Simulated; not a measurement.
# Timings for GeSi2H5: r²SCAN, CCSD(T) and more

GeSi2H5 (SMILES [SiH3][SiH]=[GeH]) has 8 atoms, and is taken here as neutral and with spin multiplicity 2. A run at the CCSD(T)/def2-SVP level (93 basis functions) finished in 13 s, on 2 threads of an Intel Xeon Platinum 8259CL (Cascade Lake). Every run below took under a minute.

Neighbour distances: Ge–Si 2.37 Å, Si–Si 2.34 Å, Ge–H 1.60 Å, Si–H 1.49 to 1.50 Å. Single points, computed with an electronic-structure code. Settings: unrestricted. Each run used 2 threads of an Intel Xeon Platinum 8259CL (Cascade Lake).
- MP2 (def2-TZVPP, 202 functions; 19 frozen orbitals): 13 s; energy −2656.56496 hartree, correlation energy −0.46589 hartree
- CCSD(T) (def2-SVP, 93 functions; 19 frozen orbitals): 13 s; energy −2656.09003 hartree, correlation energy −0.45953 hartree

No cost ratio is given, since the runs differ in settings.

Another geometry was used too. Neighbour distances: Ge–Si 2.32 Å, Si–Si 2.31 Å, Ge–H 1.62 Å, Si–H 1.47 to 1.49 Å. Single point, run with an electronic-structure code. Settings: def2-SVP (93 functions); unrestricted; no search from other starts. r²SCAN-D4 took 2.6 s on 2 threads of an Intel Xeon Platinum 8259CL (Cascade Lake). Result: energy −2658.41628 hartree.

The CCSD(T)/def2-SVP run was launched with `dft run input.yaml --threads 2 --pin off --max-ram 4350MiB --events-out events.jsonl --progress --plain --runs-dir runs`.

Each time is the wall time of a single run on a shared host, where other jobs can slow it. The times of the program are those of a development build of December 2026. Unless noted, its times include a search for a lower state from other starts. The results hold for the settings shown, and need not be converged.
